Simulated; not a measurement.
# C3H5Be: results and run times by method

C3H5Be has 9 atoms, and is taken here as neutral and with spin multiplicity 2. A run at the r²SCAN-D4/def2-SVP level (76 basis functions) took 3.0 s, on 1 thread of an Intel Xeon Platinum 8375C (Ice Lake). Every run below took under ten seconds.

Neighbour distances: C–C 1.28 to 1.48 Å, Be–C 1.74 to 1.78 Å, C–H 1.07 to 1.09 Å, Be–H 1.28 Å. Single points, run with an electronic-structure code. Settings: unrestricted. Each one ran with 1 thread of an Intel Xeon Platinum 8375C (Ice Lake).

| Method | Basis | Energy (hartree) | Wall time | Notes |
| --- | --- | --- | --- | --- |
| r²SCAN-D4 | def2-SVP (76 functions) | −131.78323 | 3.0 s | no search from other starts |
| HF | STO-3G (25 functions) | −129.45471 | 0.32 s |  |

No ratio is drawn from the two times, since the runs differ in settings.

The r²SCAN-D4/def2-SVP run was launched with `dft run input.yaml --threads 1 --pin off --max-ram 2610MiB --events-out events.jsonl --progress --plain --runs-dir runs`.

Times are wall-clock times, each measured once on a shared host, where other jobs can slow it. The program was a development build of December 2026, and later builds may differ in speed. Unless noted, its times include a search for a lower state from other starts. The results hold for the settings shown, and need not be converged.
